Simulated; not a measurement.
# What PBE and CCSD(T) cost for SiH3SO

SiH3SO has 6 atoms, and is taken here with a charge of +1 and with spin multiplicity 1. A run at the CCSD(T)/def2-TZVPP level (157 basis functions) finished in 4.6 s, on 2 threads of an AMD EPYC 9R45 (Zen 5). Every run below took under ten seconds.

Neighbour distances: Si–S 2.09 Å, Si–O 1.91 Å, S–H 1.35 Å, O–H 0.97 Å. Single points, computed with an electronic-structure code. Settings: def2-TZVPP (157 functions). Hardware for each run: 2 threads of an AMD EPYC 9R45 (Zen 5).

| Method | Energy (hartree) | Correlation energy (hartree) | HOMO–LUMO gap (eV) | Wall time | Notes |
| --- | --- | --- | --- | --- | --- |
| PBE-D4 | −764.12242 | – | – | 0.50 s |  |
| r²SCAN-D4 | −764.42169 | – | – | 0.95 s |  |
| B3LYP-D4 | −764.56217 | – | – | 0.70 s |  |
| PBE0-D4 | −764.17699 | – | 5.51 | 0.65 s |  |
| ωB97M-V | −764.45463 | – | – | 1.9 s |  |
| CCSD(T) | −763.46962 | −0.57096 | – | 4.6 s | 11 frozen orbitals |

On like hardware and at like settings, CCSD(T) took about 2.4 times as long as ωB97M-V.

The CCSD(T) run was launched with `dft run in.yaml --threads 2 --pin off --events-out ev --progress --plain --max-ram 4352MiB`.

Each time is the wall time of a single run on a host shared with other jobs, which makes it rough. The times of the program are those of a development build of December 2026. Unless noted, its times include a search for a lower state from other starts. The results hold for the settings shown, and need not be converged.
